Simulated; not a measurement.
# C4H5FOSe at 3 levels of theory: results, times and hardware

C4H5FOSe (SMILES O=CC1CC(F)[Se]1) has 12 atoms, and is taken here as neutral and with spin multiplicity 1. A run at the CCSD(T)/def2-SVP level (141 basis functions) finished in 44 s, on 4 threads of an Arm Neoverse V1. Every run below took under a minute.

Neighbour distances include: C–Se 2.00 to 2.02 Å, C–F 1.36 Å, C–O 1.20 Å, C–C 1.50 to 1.54 Å. Single points, run with an electronic-structure code. Each one ran with 4 threads of an Arm Neoverse V1.
- MP2 (def2-TZVPP, 304 functions; 15 frozen orbitals): 11 s; energy −2730.01789 hartree, correlation energy −1.40044 hartree
- CCSD(T) (def2-SVP, 141 functions; 15 frozen orbitals): 44 s; energy −2729.13686 hartree, correlation energy −1.20977 hartree

No ratio is drawn from the two times, since the runs differ in settings.

Another geometry was used too. Neighbour distances include: C–Se 2.00 to 2.02 Å, C–F 1.35 Å, C–O 1.20 Å, C–C 1.49 to 1.53 Å. Single point, computed with an electronic-structure code. Settings: def2-SVP (141 functions); no search from other starts. r²SCAN-D4 took 2.2 s on 4 threads of an Arm Neoverse V1. Result: energy −2731.29658 hartree.

The CCSD(T)/def2-SVP run was launched with `dft run input.yaml --threads 4 --pin off --max-ram 7830MiB --events-out events.jsonl --progress --plain --runs-dir runs`.

Each time is the wall time of a single run on a host shared with other jobs, which makes it rough. The program was a development build of December 2026, and later builds may differ in speed. Unless noted, its times include a search for a lower state from other starts. Results belong to these settings; their convergence is not shown here.
